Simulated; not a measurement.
# Si17H24: results and run times by method

Si17H24 has 41 atoms, and is taken here as neutral and with spin multiplicity 1. A run at the RPA@PBE/def2-SVP level (426 basis functions) finished in 22 s, on one NVIDIA H100 GPU and 2 threads of an AMD EPYC 7R13 (Zen 3), building on an earlier run. Every run below took under a minute.

Neighbour distances: Si–Si 2.35 to 2.36 Å, Si–H 1.51 Å. Single points, computed with an electronic-structure code. Settings: no search from other starts. Each one ran with one NVIDIA H100 GPU and 2 threads of an AMD EPYC 7R13 (Zen 3).

| Method | Basis | Energy (hartree) | Correlation energy (hartree) | HOMO–LUMO gap (eV) | Dipole (D) | Wall time | Notes |
| --- | --- | --- | --- | --- | --- | --- | --- |
| BLYP-D4 | def2-TZVP (773 functions) | −4936.16743 | – | 4.14 | – | 22 s | density fitting; started from an earlier run |
| PBE-D4 | def2-TZVP (773 functions) | −4933.68668 | – | 4.04 | – | 16 s | density fitting; started from an earlier run |
| r²SCAN-D4 | def2-TZVP (773 functions) | −4935.73325 | – | 4.38 | 0.09 | 23 s | density fitting; started from an earlier run; also forces |
| HF | 6-31G (269 functions) | −4925.07958 | – | 11.02 | – | 17 s |  |
| B3LYP-D4 | def2-TZVP (773 functions) | −4936.59680 | – | 5.45 | – | 21 s | density fitting; started from an earlier run |
| PBE0-D4 | def2-TZVP (773 functions) | −4934.17727 | – | 5.67 | 0.09 | 17 s | density fitting; started from an earlier run; also forces |
| MP2 | def2-SVP (426 functions) | −4926.04966 | −1.65522 | – | – | 17 s | 85 frozen orbitals; started from an earlier run |
| RPA@PBE | def2-SVP (426 functions) | −4927.33658 | −3.13894 | – | – | 22 s | 85 frozen orbitals; started from an earlier run |

No ratio to PBE-D4/def2-TZVP is drawn for the higher levels, because of different settings or a start from an earlier run. A busy host probably lengthened these runs.

The RPA@PBE/def2-SVP run was launched with `dft run in.yaml --threads 2 --pin off --events-out ev --progress --plain --max-ram 32768MiB --backend cuda --devices 0, --max-vram 18GiB`.

Each time is the wall time of a single run on a host shared with other jobs, which makes it rough. Other jobs may have used the GPU too. The times of the program are those of a development build of December 2026. The results hold for the settings shown, and need not be converged.
